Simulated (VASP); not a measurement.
# What PBEsol and r²SCAN cost for Co2AlO2

The system is a crystal of composition Co2AlO2. A run at the r²SCAN level (5 atoms, 8×8×8 k mesh) finished in 7.3 min in VASP, with 1 MPI rank on an Intel Xeon Platinum 8252C (Skylake/Cascade Lake).

Starting cell: 5 atoms, space group Immm, edges of 4.549, 3.395 and 4.558 Å, angles of 68.1°, 60.1° and 90°, 11.01 Å³ per atom. Relaxation of cell and atoms, run with VASP 6.6.1. Settings: plane waves to 600 eV with PAW (Al, Co, O); a 6×6×6 k mesh; no spin polarisation. PBEsol took 24 min with 1 MPI rank on an Intel Xeon. Result: relaxed volume 10.55 Å³/atom, no gap.

The cell is the same as at the start above. Single point with forces and stress, computed with VASP 6.6.1. Settings: plane waves to 660 eV with PAW (Al, Co, O); an 8×8×8 k mesh; no spin polarisation. r²SCAN took 7.3 min with 1 MPI rank on an Intel Xeon Platinum 8252C (Skylake/Cascade Lake). Result: no gap, pressure 1.9 GPa, largest force 2.032 eV/Å.

The forces show that the atoms are well away from equilibrium. The time of r²SCAN includes a first step with PBE, which took 1.9 min.

Each step of the r²SCAN run was launched with `mpirun -np 1 vasp_std > vasp.out`.

Times are wall-clock times, each measured once on a shared host, where other jobs can slow it. Results belong to these settings; their convergence is not shown here.
